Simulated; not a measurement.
CH5AgGeO at 2 levels of theory: results, times and hardware

CH5AgGeO has 9 atoms, and is taken here as neutral and with spin multiplicity 1. A run at the r²SCAN-D4/def2-SVP level (116 basis functions) finished in 2.0 s, on 2 threads of an Intel Xeon at 2.7 GHz. Every run below took under ten seconds.

Neighbour distances include: Ag–Ge 2.90 Å, Ag–O 2.27 Å, Ag–C 2.11 Å, Ge–O 1.85 Å. Single points, run with an electronic-structure code. Hardware for each run: 2 threads of an Intel Xeon at 2.7 GHz.

Method     Basis                     Energy (hartree)  Wall time  Notes
r²SCAN-D4  def2-SVP (116 functions)  −2339.86157       2.0 s      no search from other starts; core potential
HF         STO-3G (60 functions)     −7312.47179       1.1 s

No ratio is drawn from the two times, since the runs differ in settings.

The r²SCAN-D4/def2-SVP run was launched with:
    dft run input.yaml --threads 2 --pin off --max-ram 4350MiB --events-out events.jsonl --progress --plain --runs-dir runs

Each time is the wall time of a single run on a host shared with other jobs, which makes it rough. The times of the program are those of a development build of December 2026. Unless noted, its times include a search for a lower state from other starts. Results belong to these settings; their convergence is not shown here.
